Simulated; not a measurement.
# CH5AlNO: results and run times by method

CH5AlNO (SMILES C[NH][Al+][OH]) has 9 atoms, and is taken here with a charge of +1 and with spin multiplicity 1. A run at the PBE0/def2-TZVPD level (202 basis functions) finished in 2.9 s, on 2 threads of an Arm Neoverse V2.

Neighbour distances include: Al–O 1.61 Å, Al–N 1.78 Å, C–N 1.48 Å, O–H 0.96 Å. Single points, run with an electronic-structure code. Each run used 2 threads of an Arm Neoverse V2.

| Method | Basis | Energy (hartree) | Wall time | Notes |
| --- | --- | --- | --- | --- |
| r²SCAN-D4 | def2-SVP (85 functions) | −412.97396 | 0.99 s | no search from other starts |
| HF | STO-3G (29 functions) | −406.78109 | 0.08 s |  |

No cost ratio is given, since the runs differ in settings.

Another geometry was used too. Neighbour distances include: Al–O 1.72 Å, Al–N 1.79 Å, C–N 1.46 Å, O–H 0.96 Å. Single point, run with an electronic-structure code. Settings: def2-TZVPD (202 functions). PBE0 took 2.9 s on 2 threads of an Arm Neoverse V2. Result: energy −413.03433 hartree.

The PBE0/def2-TZVPD run was launched with `dft run input.yaml --threads 2 --pin off --max-ram 4350MiB --events-out events.jsonl --progress --plain --runs-dir runs`.

Each time is the wall time of a single run on a host shared with other jobs, which makes it rough. The program was a development build of December 2026, and later builds may differ in speed. Unless noted, its times include a search for a lower state from other starts. Results belong to these settings; their convergence is not shown here.
